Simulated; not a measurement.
What PBE and CCSD(T) cost for BSi2H3S

BSi2H3S has 7 atoms, and is taken here as neutral and with spin multiplicity 1. A run at the CCSD(T)/def2-TZVPP level (199 basis functions) finished in 33 s, on 2 threads of an AMD EPYC 7B13 (Zen 3).

Neighbour distances include: Si–S 2.25 Å, Si–Si 2.47 Å, B–S 1.72 Å, B–Si 1.91 to 2.09 Å. Single points, computed with an electronic-structure code. Settings: def2-TZVPP (199 functions). Each run used 2 threads of an AMD EPYC 7B13 (Zen 3).

Method     Energy (hartree)  Correlation energy (hartree)  HOMO–LUMO gap (eV)  Wall time  Notes
PBE-D4     −1003.34697       –                             –                   2.0 s
r²SCAN-D4  −1003.75086       –                             –                   4.1 s
B3LYP-D4   −1003.91195       –                             –                   2.8 s
PBE0-D4    −1003.43286       –                             4.96                3.0 s
ωB97M-V    −1003.76350       –                             –                   8.0 s
CCSD(T)    −1002.40033       −0.58439                      –                   33 s       16 frozen orbitals

On like hardware and at like settings, r²SCAN-D4 took about 2.1 times as long as PBE-D4, ωB97M-V about 4.1 times and CCSD(T) about 17 times.

The CCSD(T) run was launched with:
    dft run in.yaml --threads 2 --pin off --events-out ev --progress --plain --max-ram 4352MiB

Times are wall-clock times, each measured once on a host shared with other jobs, which makes it rough. The times of the program are those of a development build of December 2026. Unless noted, its times include a search for a lower state from other starts. The results hold for the settings shown, and need not be converged.
